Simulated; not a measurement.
# How long does CCSD(T) take for Si2H7O?

Si2H7O has 10 atoms, and is taken here as neutral and with spin multiplicity 2. A run at the CCSD(T)/def2-TZVPP level (213 basis functions) needed 2.6 min, on 4 threads of an Arm Neoverse V1. Every run below took under five minutes.

Neighbour distances: Si–O 1.66 Å, Si–H 1.48 to 1.50 Å, O–H 0.96 Å. No bond of normal length joins SiH4 and SiH3O, which come within 3.03 Å. The geometry need not be a minimum. Single points, computed with an electronic-structure code. Settings: unrestricted. Each one ran with 4 threads of an Arm Neoverse V1.

| Method | Basis | Energy (hartree) | Correlation energy (hartree) | Wall time | Notes |
| --- | --- | --- | --- | --- | --- |
| BLYP-D4 | def2-TZVPP (213 functions) | −658.41841 | – | 2.7 s |  |
| PBE-D4 | def2-TZVPP (213 functions) | −658.04125 | – | 2.5 s |  |
| B97M-V | def2-TZVPP (213 functions) | −658.25988 | – | 9.5 s |  |
| r²SCAN-D4 | def2-TZVPP (213 functions) | −658.34177 | – | 5.5 s |  |
| HF | STO-3G (30 functions) | −649.03793 | – | 0.10 s |  |
| B3LYP-D4 | def2-TZVPP (213 functions) | −658.49926 | – | 4.3 s |  |
| PBE0-D4 | def2-TZVPP (213 functions) | −658.10457 | – | 4.5 s |  |
| ωB97M-V | def2-TZVPP (213 functions) | −658.34197 | – | 9.5 s |  |
| B2PLYP | def2-TZVPP (213 functions) | −658.13720 | – | 4.5 s | 11 frozen orbitals |
| MP2 | def2-QZVPP (407 functions) | −657.40156 | −0.53487 | 16 s | 11 frozen orbitals |
| RPA@PBE | def2-TZVPP (213 functions) | −657.71141 | −0.91674 | 4.2 s | 11 frozen orbitals |
| CCSD(T) | def2-TZVPP (213 functions) | −657.40770 | −0.56354 | 2.6 min | 11 frozen orbitals |

No ratio to PBE-D4/def2-TZVPP is drawn for the higher levels, because of different settings or searches for a lower state.

The CCSD(T)/def2-TZVPP run was launched with `dft run in.yaml --threads 4 --pin off --events-out ev --progress --plain --max-ram 9574MiB`.

Times are wall-clock times, each measured once on a shared host, where other jobs can slow it. The program was a development build of December 2026, and later builds may differ in speed. Unless noted, its times include a search for a lower state from other starts. The results hold for the settings shown, and need not be converged.
